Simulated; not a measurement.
# Timings for CBrFSi: HF and r²SCAN

CBrFSi has 4 atoms, and is taken here as neutral and with spin multiplicity 1. A run at the r²SCAN-D4/def2-SVP level (78 basis functions) needed 1.1 s, on 1 thread of an Intel Xeon 6975P-C (Granite Rapids).

Neighbour distances: C–Br 1.79 Å, Si–C 1.75 Å. No bond of normal length joins CBrSi and F, which come within 2.23 Å. Single points, computed with an electronic-structure code. Each one ran with 1 thread of an Intel Xeon 6975P-C (Granite Rapids).

| Method | Basis | Energy (hartree) | Wall time | Notes |
| --- | --- | --- | --- | --- |
| r²SCAN-D4 | def2-SVP (78 functions) | −3000.75345 | 1.1 s | no search from other starts |
| HF | STO-3G (37 functions) | −2965.27446 | 0.34 s |  |

No ratio is drawn from the two times, since the runs differ in settings.

The r²SCAN-D4/def2-SVP run was launched with `dft run input.yaml --threads 1 --pin off --max-ram 2610MiB --events-out events.jsonl --progress --plain --runs-dir runs`.

Each time is the wall time of a single run on a shared host, where other jobs can slow it. The times of the program are those of a development build of December 2026. Unless noted, its times include a search for a lower state from other starts. Results belong to these settings; their convergence is not shown here.
